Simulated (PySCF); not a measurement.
What PBE and HSE06 cost for CH3O3S

CH3O3S (SMILES CS([O])(=O)=O) has 8 atoms, and is taken here as neutral and with spin multiplicity 2. A run at the HSE06/def2-TZVP level (179 basis functions) took 14 s in PySCF, on 1 thread of an Intel Xeon 6975P-C (Granite Rapids).

Neighbour distances: S–O 1.46 Å, C–S 2.08 Å, C–H 1.09 Å. Single points, run with PySCF 2.14.0 (with in-house routines). Settings: def2-TZVP (179 functions); unrestricted; density fitting. Hardware for each run: 1 thread of an Intel Xeon 6975P-C (Granite Rapids).

Method        Energy (hartree)  Dipole (D)  Wall time
BLYP-D3(BJ)   −663.78023        3.48        12 s
PBE-D3(BJ)    −663.37540        3.46        12 s
HSE06         −663.42089        3.75        14 s
PBE0-D3(BJ)   −663.38497        3.75        7.9 s
ωB97X-D3(BJ)  −663.85656        3.89        9.3 s

With matching settings and hardware, HSE06 took about 1.2 times as long as PBE-D3(BJ). No ratio to PBE-D3(BJ) is drawn for PBE0-D3(BJ), because of possibly different loads on the hosts.

Each time is the wall time of a single run on a shared host, where other jobs can slow it. Results belong to these settings; their convergence is not shown here.
